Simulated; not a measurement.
# How long does CCSDT(Q) take for CFGe?

CFGe has 3 atoms, and is taken here as neutral and with spin multiplicity 6, which need not be its ground state. A run at the CCSDT(Q)/cc-pVDZ level (55 basis functions) needed 32 s, on 1 thread of an AMD EPYC 9R14 (Zen 4). Every run below took under a minute.

Neighbour distances: Ge–F 1.75 Å, Ge–C 1.97 Å. Single points, computed with an electronic-structure code.

| Method | Basis | Energy (hartree) | Correlation energy (hartree) | Dipole (D) | Wall time | Hardware | Notes |
| --- | --- | --- | --- | --- | --- | --- | --- |
| BLYP | cc-pVDZ (55 functions) | −2214.63228 | – | – | 2.4 s | 1 thread, AMD EPYC 9R14 (Zen 4) | unrestricted |
| PBE | cc-pVDZ (55 functions) | −2214.14208 | – | – | 1.1 s | 1 thread, AMD EPYC 9R14 (Zen 4) | unrestricted |
| r²SCAN | cc-pVDZ (55 functions) | −2214.54429 | – | 1.87 | 2.6 s | 1 thread, AMD EPYC 9R14 (Zen 4) | unrestricted; also forces |
| HF | cc-pVDZ (55 functions) | −2212.43532 | – | – | 0.60 s | 1 thread, AMD EPYC 9R14 (Zen 4) | unrestricted |
| B3LYP | cc-pVDZ (55 functions) | −2214.63798 | – | – | 1.4 s | 1 thread, AMD EPYC 9R14 (Zen 4) | unrestricted |
| HSE06 | cc-pVDZ (55 functions) | −2214.19846 | – | – | 1.6 s | 1 thread, AMD EPYC 9R14 (Zen 4) | unrestricted |
| ωB97M-V | cc-pVDZ (55 functions) | −2214.44839 | – | 2.06 | 7.0 s | 1 thread, AMD EPYC 9R14 (Zen 4) | unrestricted; also forces |
| B2PLYP | cc-pVDZ (55 functions) | −2214.07615 | – | – | 1.8 s | 1 thread, AMD EPYC 9R14 (Zen 4) | 16 frozen orbitals; unrestricted |
| MP2 | cc-pVDZ (55 functions) | −2212.72458 | −0.28926 | – | 1.3 s | 1 thread, AMD EPYC 9R14 (Zen 4) | 16 frozen orbitals; unrestricted; also forces |
| RPA@PBE | cc-pVDZ (55 functions) | −2212.88287 | −0.49605 | – | 2.0 s | 1 thread, AMD EPYC 9R14 (Zen 4) | 16 frozen orbitals; unrestricted |
| MRCISD+Q(11,8) | STO-3G (28 functions) | −2186.99510 | – | – | 1.1 s | 1 thread, AMD EPYC 9R14 (Zen 4) | frozen core; restricted open-shell |
| CCSD(T) | cc-pVDZ (55 functions) | −2212.75281 | −0.31749 | – | 2.6 s | 1 thread, AMD EPYC 9R14 (Zen 4) | 16 frozen orbitals; unrestricted |
| CCSD(T) | cc-pVTZ (103 functions) | −2212.97043 | −0.41474 | – | 19 s | 1 × NVIDIA H100 + 2 threads, AMD EPYC 7R13 (Zen 3) | 16 frozen orbitals; unrestricted; also forces |
| CCSDT(Q) | cc-pVDZ (55 functions) | −2212.75466 | −0.31933 | – | 32 s | 1 thread, AMD EPYC 9R14 (Zen 4) | 16 frozen orbitals; unrestricted |

No ratio to PBE/cc-pVDZ is drawn for the higher levels, because of different hardware or settings or searches for a lower state. CCSDT(Q)/cc-pVDZ lies 1.85 millihartree below CCSD(T)/cc-pVDZ.

The CCSDT(Q)/cc-pVDZ run was launched with `dft run in.yaml --threads 1 --pin off --events-out ev --progress --plain --max-ram 2393MiB`.

Each time is the wall time of a single run on a host shared with other jobs, which makes it rough. Other jobs may have used the GPU too. The times of the program are those of a development build of December 2026. Unless noted, its times include a search for a lower state from other starts. Results belong to these settings; their convergence is not shown here.
